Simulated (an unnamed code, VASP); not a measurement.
# ScRu2Ga: PBE and r²SCAN

The system is a crystal of composition ScRu2Ga. A relaxation of cell and atoms at the r²SCAN level (4 atoms, 14×14×14 k mesh) needed 2.2 min in the unnamed code, on 1 thread of an Arm Neoverse V2.

Starting cell: 4 atoms, space group Fm-3m, edges of 4.408 Å, angles of 60°, 15.14 Å³ per atom. Relaxation of cell and atoms, computed with the unnamed code. Settings: plane waves to 500 eV with PAW; a 14×14×14 k mesh; no spin polarisation. r²SCAN took 2.2 min on 1 thread of an Arm Neoverse V2. Result: relaxed volume 14.80 Å³/atom, no gap.

The cell is the same as at the start above. Single point with fields on a grid, computed with VASP 6.6.1. Settings: plane waves to 500 eV with PAW (Ga_d, Ru_pv, Sc_sv); a 6×6×6 k mesh; no spin polarisation; PBE. Result: no gap, pressure 0.3 GPa.

The r²SCAN run was launched with `dft run input.yaml --threads 1 --pin off --max-ram 2560MiB --backend cpu --events-out ev --progress --plain --runs-dir out`.

Each time is the wall time of a single run on a host shared with other jobs, which makes it rough. The times of the unnamed code are those of a development build of December 2026. Results belong to these settings; their convergence is not shown here.
